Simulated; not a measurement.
# Timings for CH4AlInS: HF and r²SCAN

CH4AlInS has 8 atoms, and is taken here as neutral and with spin multiplicity 1. A run at the r²SCAN-D4/def2-SVP level (96 basis functions) took 3.3 s, on 2 threads of an Arm Neoverse N1. Every run below took under ten seconds.

Neighbour distances include: In–S 2.47 Å, Al–S 2.15 Å, Al–C 1.99 Å, Al–H 1.55 Å. Single points, run with an electronic-structure code. Each run used 2 threads of an Arm Neoverse N1.
- r²SCAN-D4 (def2-SVP, 96 functions; no search from other starts; core potential): 3.3 s; energy −871.11844 hartree
- HF (STO-3G, 54 functions): 0.77 s; energy −6354.82806 hartree

No cost ratio is given, since the runs differ in settings.

The r²SCAN-D4/def2-SVP run was launched with `dft run input.yaml --threads 2 --pin off --max-ram 4350MiB --events-out events.jsonl --progress --plain --runs-dir runs`.

Each time is the wall time of a single run on a host shared with other jobs, which makes it rough. The program was a development build of December 2026, and later builds may differ in speed. Unless noted, its times include a search for a lower state from other starts. The results hold for the settings shown, and need not be converged.
